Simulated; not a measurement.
# The cost of calculations on C4H14NSbSi

C4H14NSbSi has 21 atoms, and is taken here with a charge of +1 and with spin multiplicity 2. A run at the CCSD(T)/def2-TZVPP level (443 basis functions) finished in 3.2 min, on one NVIDIA H100 GPU and 4 threads of an AMD EPYC 7R13 (Zen 3).

Neighbour distances include: Si–Sb 2.58 Å, Sb–N 2.08 Å, C–Sb 2.17 Å, C–N 1.45 Å. Single points, run with an electronic-structure code. Settings: unrestricted; core potential. Each one ran with one NVIDIA H100 GPU and 4 threads of an AMD EPYC 7R13 (Zen 3).

| Method | Basis | Energy (hartree) | Correlation energy (hartree) | Wall time | Notes |
| --- | --- | --- | --- | --- | --- |
| PBE-D4 | def2-TZVPP (443 functions) | −744.72180 | – | 3.7 s |  |
| r²SCAN-D4 | def2-TZVPP (443 functions) | −745.09646 | – | 4.3 s |  |
| B3LYP-D4 | def2-TZVPP (443 functions) | −745.29925 | – | 3.2 s |  |
| PBE0-D4 | def2-TZVPP (443 functions) | −744.78931 | – | 2.9 s |  |
| ωB97M-V | def2-TZVPP (443 functions) | −744.95754 | – | 6.5 s |  |
| B2PLYP | def2-TZVPP (443 functions) | −744.61533 | – | 5.5 s | 14 frozen orbitals |
| MP2 | def2-QZVPP (857 functions) | −743.77932 | −1.66749 | 8.5 s | 14 frozen orbitals |
| CCSD(T) | def2-TZVPP (443 functions) | −743.58525 | −1.49480 | 3.2 min | 14 frozen orbitals |

No ratio to PBE-D4/def2-TZVPP is drawn for the higher levels, because of different settings or searches for a lower state.

The CCSD(T)/def2-TZVPP run was launched with `dft run in.yaml --threads 4 --pin off --events-out ev --progress --plain --max-ram 63488MiB --backend cuda --devices 0, --max-vram 37GiB`.

Times are wall-clock times, each measured once on a shared host, where other jobs can slow it. Other jobs may have used the GPU too. The program was a development build of December 2026, and later builds may differ in speed. Unless noted, its times include a search for a lower state from other starts. Results belong to these settings; their convergence is not shown here.
